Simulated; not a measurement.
Timings for C5FeO5: PBE, CCSD(T) and more

C5FeO5 has 11 atoms, and is taken here with a charge of +1 and with spin multiplicity 2. A run at the CCSD(T)/def2-SVP level (155 basis functions) finished in 94 s, on 8 threads of an Intel Xeon 6975P-C (Granite Rapids).

Neighbour distances: Fe–C 1.87 to 1.90 Å, C–O 1.13 Å. Single points, computed with an electronic-structure code. Settings: unrestricted. Hardware for each run: 8 threads of an Intel Xeon 6975P-C (Granite Rapids).

Method     Basis                     Energy (hartree)  Wall time  Notes
LDA        def2-TZVPP                −1823.65896       4.3 s      also forces
PBE-D4     def2-TZVPP                −1829.64774       3.9 s      also forces
B97M-V     def2-TZVPP                −1830.04678       10 s       also forces
r²SCAN-D4  def2-TZVPP                −1830.15427       7.2 s      also forces
B3LYP-D4   def2-TZVPP                −1830.46728       10 s       also forces
PBE0-D4    def2-TZVPP                −1829.56551       9.8 s      also forces
ωB97M-V    def2-TZVPP                −1830.21713       28 s       also forces
B2PLYP     def2-TZVPP                −1829.89531       17 s
MP2        def2-TZVPP                −1828.58544       46 s
CCSD(T)    def2-SVP (155 functions)  −1827.18130       94 s

No ratio to PBE-D4/def2-TZVPP is drawn for the higher levels, because of different settings or searches for a lower state.

The CCSD(T)/def2-SVP run was launched with:
    dft run input.yaml --threads 8 --pin off --max-ram 18432MiB --backend cpu --events-out ev --progress --plain --runs-dir out

Times are wall-clock times, each measured once on a host shared with other jobs, which makes it rough. The times of the program are those of a development build of December 2026. Unless noted, its times include a search for a lower state from other starts. Results belong to these settings; their convergence is not shown here.
